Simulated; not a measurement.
The cost of calculations on C7H13

C7H13 (SMILES CC[C+]1CCCC1) has 20 atoms, and is taken here with a charge of +1 and with spin multiplicity 1. A run at the CCSD(T)/def2-SVP level (163 basis functions) needed 55 s, on 4 threads of an Arm Neoverse V2. Every run below took under a minute.

Neighbour distances: C–C 1.46 to 1.54 Å, C–H 1.11 to 1.13 Å. Single points, computed with an electronic-structure code. Hardware for each run: 4 threads of an Arm Neoverse V2.

Method   Basis                       Energy (hartree)  Correlation energy (hartree)  Wall time  Notes
MP2      def2-TZVPP (399 functions)  −273.64591        −1.16101                      13 s       7 frozen orbitals
CCSD(T)  def2-SVP (163 functions)    −273.26851        −1.07831                      55 s       7 frozen orbitals

No cost ratio is given, since the runs differ in settings.

Another geometry was used too. Neighbour distances: C–C 1.45 to 1.56 Å, C–H 1.09 to 1.10 Å. Single point, run with an electronic-structure code. Settings: def2-SVP (163 functions); no search from other starts. r²SCAN-D4 took 2.5 s on 4 threads of an Arm Neoverse V2. Result: energy −273.91509 hartree.

The CCSD(T)/def2-SVP run was launched with:
    dft run input.yaml --threads 4 --pin off --max-ram 7830MiB --events-out events.jsonl --progress --plain --runs-dir runs

Times are wall-clock times, each measured once on a host shared with other jobs, which makes it rough. The program was a development build of December 2026, and later builds may differ in speed. Unless noted, its times include a search for a lower state from other starts. The results hold for the settings shown, and need not be converged.
